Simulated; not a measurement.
# How long does r²SCAN take for C5H2N2O2?

C5H2N2O2 (SMILES N#CC=C(C#N)OC=O) has 11 atoms, and is taken here as neutral and with spin multiplicity 1. A run at the r²SCAN-D4/def2-SVP level (136 basis functions) finished in 1.9 s, on 4 threads of an Arm Neoverse V1.

Neighbour distances: C–O 1.19 to 1.37 Å, C–N 1.15 Å, C–C 1.35 to 1.42 Å, C–H 1.08 to 1.10 Å. Single points, run with an electronic-structure code. Hardware for each run: 4 threads of an Arm Neoverse V1.
- r²SCAN-D4 (def2-SVP, 136 functions; no search from other starts): 1.9 s; energy −451.02550 hartree
- HF (STO-3G, 47 functions): 0.20 s; energy −443.24092 hartree

No cost ratio is given, since the runs differ in settings.

The r²SCAN-D4/def2-SVP run was launched with `dft run input.yaml --threads 4 --pin off --max-ram 7830MiB --events-out events.jsonl --progress --plain --runs-dir runs`.

Each time is the wall time of a single run on a host shared with other jobs, which makes it rough. The program was a development build of December 2026, and later builds may differ in speed. Unless noted, its times include a search for a lower state from other starts. Results belong to these settings; their convergence is not shown here.
